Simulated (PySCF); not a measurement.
What PBE0 and B3LYP cost for C5H11ClO2S

C5H11ClO2S (SMILES CC(C)C(C)S(=O)(=O)Cl) has 20 atoms, and is taken here as neutral and with spin multiplicity 1. An NMR calculation at the B3LYP/pcSseg-1 level (222 basis functions) finished in 36 s in PySCF, on 1 thread of an Arm Neoverse V2.

Neighbour distances include: S–Cl 2.11 Å, S–O 1.45 Å, C–S 1.82 Å, C–C 1.51 to 1.54 Å. NMR calculations, run with PySCF 2.14.0 (with in-house routines). Settings: pcSseg-1 (222 functions); density fitting. Each one ran with 1 thread of an Arm Neoverse V2.

Method  Mean C shielding (ppm)  Mean H shielding (ppm)  HOMO–LUMO gap (eV)  Wall time  Notes
B3LYP   144.6                   29.96                   6.59                36 s
PBE0    150.4                   29.73                   7.11                40 s       continuum solvent, methanol

No ratio is drawn from the two times, since the runs differ in settings.

Each time is the wall time of a single run on a shared host, where other jobs can slow it. Results belong to these settings; their convergence is not shown here.
